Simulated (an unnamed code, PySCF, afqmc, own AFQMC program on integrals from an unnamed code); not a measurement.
# What PBE and CCSD(T) cost for C2H6N

C2H6N has 9 atoms, and is taken here as neutral and with spin multiplicity 2. A run at the CCSD(T)/def2-QZVPP level (351 basis functions) took 54 s in the unnamed code, on one NVIDIA H100 GPU and 1 thread of an AMD EPYC 7R13 (Zen 3).

Neighbour distances: C–N 1.39 Å, C–C 1.49 Å, N–H 1.01 to 1.02 Å, C–H 1.09 to 1.11 Å. Single points, run with the unnamed code. Settings: unrestricted.

| Method | Basis | Energy (hartree) | Correlation energy (hartree) | Wall time | Hardware | Notes |
| --- | --- | --- | --- | --- | --- | --- |
| PBE | def2-TZVP (129 functions) | −134.39089 | – | 2.5 s | 1 thread, AMD EPYC 7R13 (Zen 3) |  |
| r²SCAN | def2-TZVP (129 functions) | −134.48989 | – | 4.4 s | 1 thread, AMD EPYC 7R13 (Zen 3) |  |
| B3LYP | def2-TZVP (129 functions) | −134.57917 | – | 2.9 s | 1 thread, AMD EPYC 7R13 (Zen 3) |  |
| PBE0 | def2-TZVP (129 functions) | −134.40837 | – | 3.0 s | 1 thread, AMD EPYC 7R13 (Zen 3) |  |
| ωB97M-V | def2-TZVP (129 functions) | −134.49398 | – | 9.5 s | 1 thread, AMD EPYC 7R13 (Zen 3) |  |
| B2PLYP | def2-TZVP (129 functions) | −134.44182 | – | 4.6 s | 1 thread, AMD EPYC 7R13 (Zen 3) | 3 frozen orbitals |
| CCSD(T) | def2-TZVPP (177 functions) | −134.28563 | −0.59839 | 18 s | 1 × NVIDIA H100 + 1 thread, AMD EPYC 7R13 (Zen 3) | 3 frozen orbitals |
| CCSD(T) | def2-QZVPP (351 functions) | −134.32490 | −0.63087 | 54 s | 1 × NVIDIA H100 + 1 thread, AMD EPYC 7R13 (Zen 3) | 3 frozen orbitals |

No ratio to PBE/def2-TZVP is drawn for the higher levels, because of different hardware or settings or searches for a lower state.

Another geometry was used too. Neighbour distances: C–N 1.40 Å, C–C 1.48 Å, N–H 1.01 Å, C–H 1.08 to 1.10 Å. Single points, run with PySCF 2.14.0. Settings: unrestricted.

| Method | Basis | Energy (hartree) | Correlation energy (hartree) | Dipole (D) | Hardware | Notes |
| --- | --- | --- | --- | --- | --- | --- |
| MN15-D3(BJ) | cc-pVTZ (174 functions) | −134.44593 | – | 0.92 | 1 thread, Arm Neoverse V2 | sfX2C; density fitting with def2-universal-jkfit; also forces |
| RPA@B1B95 | STO-3G (21 functions) | −132.22635 | – | – | 1 thread, Intel Xeon Platinum 8488C (Sapphire Rapids) | 3 frozen orbitals; density fitting with cc-pvdz-jkfit |
| CISD | cc-pV(D+d)Z (72 functions) | −134.06644 | −0.42494 | – | 1 thread, Intel Xeon Platinum 8488C (Sapphire Rapids) | 3 frozen orbitals |

No ratio to MN15-D3(BJ)/cc-pVTZ is drawn for RPA@B1B95/STO-3G or CISD/cc-pV(D+d)Z, since the runs differ in hardware and settings.

Neighbour distances: C–N 1.39 Å, C–C 1.49 Å, N–H 1.01 to 1.02 Å, C–H 1.09 to 1.11 Å. Single point, run with afqmc (an in-house AFQMC program). Settings: def2-TZVP (129 functions); unrestricted; 19 correlated electrons; integrals made beforehand; AFQMC/CISD (phaseless, with the CISD trial state; statistical error 0.35 millihartree) on one NVIDIA H100 GPU and 2 threads of an AMD EPYC 7R13 (Zen 3). Result: energy −134.26859 hartree.

Neighbour distances at the start: C–N 1.46 Å, C–C 1.53 Å, N–H 1.01 Å, C–H 1.09 to 1.11 Å. Geometry optimisation, run with the unnamed code. Settings: def2-SVP (72 functions); unrestricted. PBE0 took 66 s on one NVIDIA H100 GPU and 1 thread of an AMD EPYC 7R13 (Zen 3). Result: energy −134.25901 hartree, dipole 1.08 D.

The CCSD(T)/def2-QZVPP run was launched with `dft run in.yaml --threads 1 --pin off --events-out ev --progress --plain --max-ram 24576MiB --backend cuda --devices 0, --max-vram 18GiB`.

Times are wall-clock times, each measured once on a shared host, where other jobs can slow it. Other jobs may have used the GPU too. The unnamed code was a development build of December 2026, and later builds may differ in speed. Unless noted, its times include a search for a lower state from other starts. The results hold for the settings shown, and need not be converged.
